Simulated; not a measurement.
# GeHIClF: results and run times by method

GeHIClF (SMILES [F][GeH]([Cl])[I]) has 5 atoms, and is taken here as neutral and with spin multiplicity 1. A run at the CCSD(T)/def2-TZVPP level (185 basis functions) finished in 2.4 min, on 4 threads of an Arm Neoverse N1. Every run below took under five minutes.

Neighbour distances: Ge–I 2.48 Å, Ge–Cl 2.13 Å, Ge–F 1.72 Å, Ge–H 1.53 Å. Single points, computed with an electronic-structure code. Settings: core potential. Each one ran with 4 threads of an Arm Neoverse N1.

| Method | Basis | Energy (hartree) | Correlation energy (hartree) | HOMO–LUMO gap (eV) | Dipole (D) | Wall time | Notes |
| --- | --- | --- | --- | --- | --- | --- | --- |
| LDA | def2-TZVPP (185 functions) | −2929.84330 | – | 4.32 | – | 1.4 s |  |
| BLYP-D4 | def2-TZVPP (185 functions) | −2935.53853 | – | 4.29 | – | 2.2 s |  |
| B97M-V | def2-TZVPP (185 functions) | −2934.98019 | – | 5.04 | – | 10 s |  |
| r²SCAN-D4 | def2-TZVPP (185 functions) | −2935.57855 | – | 4.96 | 1.75 | 6.5 s | also forces |
| CAM-B3LYP-D4 | def2-TZVPP (185 functions) | −2935.65860 | – | 8.71 | – | 4.7 s |  |
| HSE06-D4 | def2-TZVPP (185 functions) | −2935.03667 | – | 5.72 | – | 4.3 s |  |
| PBE0-D4 | def2-TZVPP (185 functions) | −2935.04924 | – | 6.48 | – | 4.0 s |  |
| PBE-QIDH | def2-TZVPP (185 functions) | −2934.47253 | – | – | – | 7.0 s | 19 frozen orbitals |
| MP2 | def2-QZVPP (328 functions) | −2933.45469 | −1.65776 | – | – | 17 s | 19 frozen orbitals |
| RPA@PBE | def2-TZVPP (185 functions) | −2933.33136 | −1.66320 | – | – | 6.0 s | 19 frozen orbitals |
| CCSD(T) | def2-TZVPP (185 functions) | −2932.93577 | −1.19992 | – | – | 2.4 min | 19 frozen orbitals |

On like hardware and at like settings, PBE-QIDH/def2-TZVPP took about 5.0 times as long as LDA/def2-TZVPP, RPA@PBE/def2-TZVPP about 4.3 times and CCSD(T)/def2-TZVPP about 100 times. No ratio to LDA/def2-TZVPP is drawn for r²SCAN-D4/def2-TZVPP or MP2/def2-QZVPP, since the runs differ in settings.

Neighbour distances at the start: Ge–I 2.51 Å, Ge–Cl 2.16 Å, Ge–F 1.75 Å, Ge–H 1.54 Å. Geometry optimisations, run with an electronic-structure code. Settings: core potential.

| Method | Basis | Energy (hartree) | Dipole (D) | Wall time | Hardware |
| --- | --- | --- | --- | --- | --- |
| r²SCAN-D4 | def2-SVP (95 functions) | −2935.02183 | 1.78 | 57 s | 1 thread, Arm Neoverse V1 |
| PBE0-D4 | def2-TZVP (172 functions) | −2935.04897 | 1.80 | 35 s | 4 threads, Arm Neoverse N1 |

No ratio is drawn from the two times, since the runs differ in hardware and settings.

The CCSD(T)/def2-TZVPP run was launched with `dft run in.yaml --threads 4 --pin off --events-out ev --progress --plain --max-ram 10444MiB`.

Each time is the wall time of a single run on a host shared with other jobs, which makes it rough. The times of the program are those of a development build of December 2026. Unless noted, its times include a search for a lower state from other starts. Results belong to these settings; their convergence is not shown here.
